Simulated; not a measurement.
# How long does B3LYP take for GeI4?

GeI4 (SMILES [I][Ge]([I])([I])[I]) has 5 atoms, and is taken here as neutral and with spin multiplicity 3, which need not be its ground state. A run at the B3LYP-D4/def2-TZVP level (248 basis functions) took 16 min, on 1 thread of an Intel Xeon at 2.3 GHz.

Neighbour distances: Ge–I 2.53 Å. Single point with forces, run with an electronic-structure code. Settings: def2-TZVP (248 functions); unrestricted; core potential. B3LYP-D4 took 16 min on 1 thread of an Intel Xeon at 2.3 GHz. Result: energy −3268.35015 hartree.

Another geometry was used too. Neighbour distances: Ge–I 2.50 Å. Single point with forces, computed with an electronic-structure code. Settings: def2-SVP (136 functions); restricted open-shell; no search from other starts; core potential. LDA took 3.4 s on 2 threads of an AMD EPYC 7R13 (Zen 3). Result: energy −3262.80572 hartree.

The B3LYP-D4/def2-TZVP run was launched with `dft run input.yaml --threads 1 --pin off --max-ram 4096MiB --backend cpu --events-out ev --progress --plain --runs-dir out`.

Times are wall-clock times, each measured once on a host shared with other jobs, which makes it rough. The times of the program are those of a development build of December 2026. Unless noted, its times include a search for a lower state from other starts. Results belong to these settings; their convergence is not shown here.
